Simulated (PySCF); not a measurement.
# C6H4OS at 2 levels of theory: results, times and hardware

C6H4OS (SMILES c1cc2sccc2o1) has 12 atoms, and is taken here as neutral and with spin multiplicity 1. A TDDFT calculation at the PBE0/def2-SVPD level (202 basis functions) finished in 45 s in PySCF, on 1 thread of an Arm Neoverse N1.

Neighbour distances: C–S 1.72 to 1.74 Å, C–O 1.35 Å, C–C 1.36 to 1.41 Å, C–H 1.07 Å. TDDFT calculations with polarisability, run with PySCF 2.14.0 (with in-house routines). Settings: density fitting. Each one ran with 1 thread of an Arm Neoverse N1.

| Method | Basis | Lowest singlet excitation (eV) | HOMO–LUMO gap (eV) | Wall time | Notes |
| --- | --- | --- | --- | --- | --- |
| LC-ωPBE | MINI (48 functions) | 6.41 | 10.74 | 11 s | 6 singlets; Tamm–Dancoff |
| PBE0 | def2-SVPD (202 functions) | 5.08 | 5.61 | 45 s | 6 singlets and 2 triplets |

No cost ratio is given, since the runs differ in settings.

Each time is the wall time of a single run on a shared host, where other jobs can slow it. The results hold for the settings shown, and need not be converged.
